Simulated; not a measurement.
Ga2O3 at 10 levels of theory: results, times and hardware

Ga2O3 has 5 atoms, and is taken here with a charge of −1 and with spin multiplicity 2. A run at the CCSD(T)/def2-SVPD level (145 basis functions) finished in 1.9 min, on 4 threads of an Arm Neoverse V2, building on an earlier run.

Neighbour distances: Ga–Ga 2.60 Å, Ga–O 1.70 to 1.91 Å. Single points, run with an electronic-structure code. Settings: unrestricted; no search from other starts. Each run used 4 threads of an Arm Neoverse V2.

Method      Basis                       Energy (hartree)  Correlation energy (hartree)  Wall time  Notes
PBE-D4      def2-TZVPD (228 functions)  −4074.80846       –                             10 s       started from an earlier run; also forces
r²SCAN-D4   def2-TZVPD (228 functions)  −4075.48082       –                             9.0 s      started from an earlier run
HF          6-31G (81 functions)        −4070.43458       –                             0.75 s
PBE0-D4     def2-TZVPD (228 functions)  −4074.85231       –                             9.0 s      started from an earlier run
r²SCANh-D4  def2-TZVPD (228 functions)  −4075.43642       –                             11 s       started from an earlier run
ωB97X-V     def2-TZVPD (228 functions)  −4075.15447       –                             15 s       started from an earlier run
B2PLYP      def2-TZVPD (228 functions)  −4074.74751       –                             11 s       21 frozen orbitals; started from an earlier run
MP2         def2-TZVPD (228 functions)  −4072.44120       −1.18716                      7.0 s      21 frozen orbitals; started from an earlier run
RPA@PBE     def2-TZVPD (228 functions)  −4072.87733       −1.74840                      14 s       21 frozen orbitals; started from an earlier run
CCSD(T)     def2-SVPD (145 functions)   −4071.53335       −1.04242                      1.9 min    21 frozen orbitals; started from an earlier run

No ratio to PBE-D4/def2-TZVPD is drawn for the higher levels, since the runs differ in settings.

The CCSD(T)/def2-SVPD run was launched with:
    dft run in.yaml --threads 4 --pin off --events-out ev --progress --plain --max-ram 4787MiB

Times are wall-clock times, each measured once on a host shared with other jobs, which makes it rough. The times of the program are those of a development build of December 2026. Results belong to these settings; their convergence is not shown here.
